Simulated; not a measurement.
Timings for MgH2O2: PBE, r²SCAN and more

The system is a sheet of composition MgH2O2. A run at the r²SCAN level (5 atoms, 12×12×1 k mesh) took 6.6 min, on 1 thread of an Arm Neoverse V1. Every run below took under ten minutes.

Cell: 5 atoms, edges of 3.185, 3.185 and 31.979 Å, angles of 90°, 90° and 120°. Single points with forces, stress, bands on a path, DOS, Bader charges, populations and fields on a grid, computed with an electronic-structure code. Settings: a 12×12×1 k mesh; no spin polarisation. Each one ran with 1 thread of an Arm Neoverse V1.

Method  Basis        Gap (eV)  Largest force (eV/Å)  Wall time
LDA     PAW, 420 eV  3.39      0.513                 3.6 min
PBE     PAW, 420 eV  3.36      0.005                 3.5 min
r²SCAN  PAW, 500 eV  4.17      0.424                 6.6 min

No ratio to PBE is drawn for r²SCAN, since the runs differ in settings.

The r²SCAN run was launched with:
    dft run input.yaml --threads 1 --pin off --max-ram 2560MiB --backend cpu --events-out ev --progress --plain --runs-dir out

Times are wall-clock times, each measured once on a shared host, where other jobs can slow it. The program was a development build of December 2026, and later builds may differ in speed. Gaps are read on the k mesh, which can miss the band edges. The results hold for the settings shown, and need not be converged.
